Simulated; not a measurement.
# What PBE and r²SCAN cost for Ti3C

The system is a crystal of composition Ti3C. A run at the r²SCAN level (4 atoms, 12×12×6 k mesh) needed 14 s, on 1 thread of an Intel Xeon at 2.7 GHz. Every run below took under a minute.

Cell: 4 atoms, space group P-3m1, edges of 3.044, 3.044 and 7.179 Å, angles of 90°, 90° and 120°, 14.40 Å³ per atom. Single points with forces and stress, run with an electronic-structure code. Settings: a 12×12×6 k mesh; no spin polarisation. Hardware for each run: 1 thread of an Intel Xeon at 2.7 GHz.

| Method | Basis | Gap (eV) | Pressure (GPa) | Largest force (eV/Å) | Wall time | Notes |
| --- | --- | --- | --- | --- | --- | --- |
| PBE | PAW, 420 eV | none | 0.0 | 0.001 | 53 s | also bands on a path, DOS, Bader charges, populations and fields on a grid |
| r²SCAN | PAW, 500 eV | none | −0.9 | 0.037 | 14 s |  |

No ratio is drawn from the two times, since the runs differ in settings.

The r²SCAN run was launched with `dft run input.yaml --threads 1 --pin off --max-ram 2560MiB --backend cpu --events-out ev --progress --plain --runs-dir out`.

Times are wall-clock times, each measured once on a shared host, where other jobs can slow it. The times of the program are those of a development build of December 2026. Results belong to these settings; their convergence is not shown here.
